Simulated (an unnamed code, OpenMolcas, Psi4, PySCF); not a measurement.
# The cost of calculations on MoO2Cl2

MoO2Cl2 has 5 atoms, and is taken here with a charge of +1 and with spin multiplicity 2. A run at the CCSD(T)/def2-SVP level (95 basis functions) took 37 s in the unnamed code, on 1 thread of an AMD EPYC 9R45 (Zen 5).

Neighbour distances: Mo–Cl 2.20 Å, Mo–O 1.72 Å. Single points, run with the unnamed code. Settings: def2-SVP (95 functions); unrestricted; core potential. Each one ran with 1 thread of an AMD EPYC 9R45 (Zen 5).

| Method | Energy (hartree) | Correlation energy (hartree) | Wall time | Notes |
| --- | --- | --- | --- | --- |
| BLYP | −1138.41315 | – | 19 s |  |
| PBE | −1137.95179 | – | 19 s |  |
| r²SCAN | −1138.33719 | – | 41 s |  |
| HF | −1135.54278 | – | 17 s |  |
| B3LYP | −1138.45071 | – | 11 s |  |
| PBE0-D4 | −1137.92785 | – | 13 s |  |
| ωB97M-V | −1138.20406 | – | 45 s |  |
| B2PLYP | −1137.85508 | – | 22 s | 12 frozen orbitals |
| MP2 | −1136.52150 | −0.97872 | 24 s | 12 frozen orbitals |
| RPA@PBE | −1136.95506 | −1.56361 | 18 s | 12 frozen orbitals |
| CCSD(T) | −1136.59934 | −1.05656 | 37 s | 12 frozen orbitals |

No ratio to PBE is drawn for the higher levels, because of different settings or searches for a lower state. ⟨S²⟩ of the unrestricted determinant reaches 1.34, against 0.75 for a pure spin state. MP2 gives 93 % of the correlation energy of CCSD(T). The T1 diagnostic reaches 0.052, so coupled cluster is less dependable here than usual.

Another geometry was used too. Neighbour distances: Mo–Cl 2.24 Å, Mo–O 1.66 Å. Single points, run with Psi4 1.11. Settings: def2-SVP (95 functions); unrestricted; core potential.

| Method | Energy (hartree) | Correlation energy (hartree) | Notes |
| --- | --- | --- | --- |
| revPBE | −1138.28374 | – |  |
| r²SCAN | −1138.32953 | – |  |
| B3LYP | −1138.44186 | – |  |
| B2PLYP | −1137.85584 | – | 12 frozen orbitals; density fitting for correlation |
| MP2 | −1136.46789 | −0.96790 | 12 frozen orbitals |
| MP3 | −1136.43307 | −0.93309 | 12 frozen orbitals |

⟨S²⟩ of the unrestricted determinant reaches 1.63, against 0.75 for a pure spin state.

The geometry is the same as just above. Single points, run with OpenMolcas 26.06. Settings: def2-SVP (95 functions); unrestricted; core potential. Hardware for each run: 1 thread of an Intel Xeon 6975P-C (Granite Rapids).

| Method | Energy (hartree) |
| --- | --- |
| revPBE | −1138.28375 |
| r²SCAN | −1138.32968 |
| HF | −1135.52986 |
| B3LYP | −1138.44186 |

⟨S²⟩ of the unrestricted determinant reaches 1.21, against 0.75 for a pure spin state.

The geometry is the same as just above. Single points, computed with PySCF 2.14.0. Settings: def2-SVP (95 functions); unrestricted; core potential. Each one ran with 1 thread of an Arm Neoverse V2.

| Method | Energy (hartree) | Notes |
| --- | --- | --- |
| PBE | −1137.94745 |  |
| ωB97M-V | −1138.18588 |  |
| B2PLYP | −1137.85577 | 12 frozen orbitals |

No ratio to PBE is drawn for ωB97M-V or B2PLYP, because of different settings or possibly different loads on the hosts.

The CCSD(T) run was launched with `dft run job.yaml --threads 1 --pin off --max-ram 3480MiB --events-out events.jsonl --progress --plain --runs-dir runs`.

Each time is the wall time of a single run on a host shared with other jobs, which makes it rough. The times of the unnamed code are those of a development build of December 2026. Unless noted, its times include a search for a lower state from other starts. Results belong to these settings; their convergence is not shown here.
